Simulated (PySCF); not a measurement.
# What BP86 and PBE0 cost for C6H7NSe

C6H7NSe (SMILES [SeH]Cc1ccccn1) has 15 atoms, and is taken here as neutral and with spin multiplicity 1. An NMR calculation at the PBE0/pcSseg-1 level (195 basis functions) needed 42 s in PySCF, on 1 thread of an Arm Neoverse V1. Every run below took under a minute.

Neighbour distances include: C–Se 1.99 Å, C–N 1.32 to 1.33 Å, C–C 1.38 to 1.49 Å, Se–H 1.44 Å. NMR calculations, computed with PySCF 2.14.0 (with in-house routines). Settings: pcSseg-1 (195 functions); density fitting. Each run used 1 thread of an Arm Neoverse V1.

| Method | Mean C shielding (ppm) | Mean H shielding (ppm) | HOMO–LUMO gap (eV) | Wall time | Notes |
| --- | --- | --- | --- | --- | --- |
| BP86 | 57.7 | 25.86 | 3.37 | 43 s |  |
| PBE0 | 60.7 | 25.79 | 5.43 | 42 s | also field gradients and fields on a grid |

No ratio is drawn from the two times, since the runs differ in settings.

Each time is the wall time of a single run on a host shared with other jobs, which makes it rough. The results hold for the settings shown, and need not be converged.
